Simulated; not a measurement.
# In5Al3N8 at 3 levels of theory: results, times and hardware

The system is a crystal of composition In5Al3N8. A run at the HSE06 level (16 atoms, 4×2×2 k mesh) needed 34 s, on 4 threads of an AMD EPYC 9R45 (Zen 5). Every run below took under a minute.

Cell: 16 atoms, space group Cm, edges of 5.409, 6.724 and 6.780 Å, angles of 119.7°, 89.8° and 90°, 13.38 Å³ per atom. Single points with bands on a path, run with an electronic-structure code. Settings: no spin polarisation. Each one ran with 4 threads of an AMD EPYC 9R45 (Zen 5).
- PBEsol (plane waves to 420 eV with PAW; 4×2×2 mesh; also forces and stress): 1.5 s; gap 0.76 eV, pressure 0.0 GPa, largest force 0.033 eV/Å
- r²SCAN (plane waves to 500 eV with PAW; 6×6×6 mesh; also forces, stress and fields on a grid): 24 s; gap 1.18 eV, pressure 0.5 GPa, largest force 0.132 eV/Å
- HSE06 (plane waves to 420 eV with PAW; 4×2×2 mesh): 34 s; gap 1.90 eV

No ratio to PBEsol is drawn for r²SCAN or HSE06, since the runs differ in settings. From PBEsol to HSE06 the gap goes from 0.76 to 1.90 eV.

The HSE06 run was launched with `dft run input.yaml --threads 4 --pin off --max-ram 10240MiB --backend cpu --events-out ev --progress --plain --runs-dir out`.

Times are wall-clock times, each measured once on a shared host, where other jobs can slow it. The times of the program are those of a development build of December 2026. Gaps are read on the k mesh, which can miss the band edges. The results hold for the settings shown, and need not be converged.
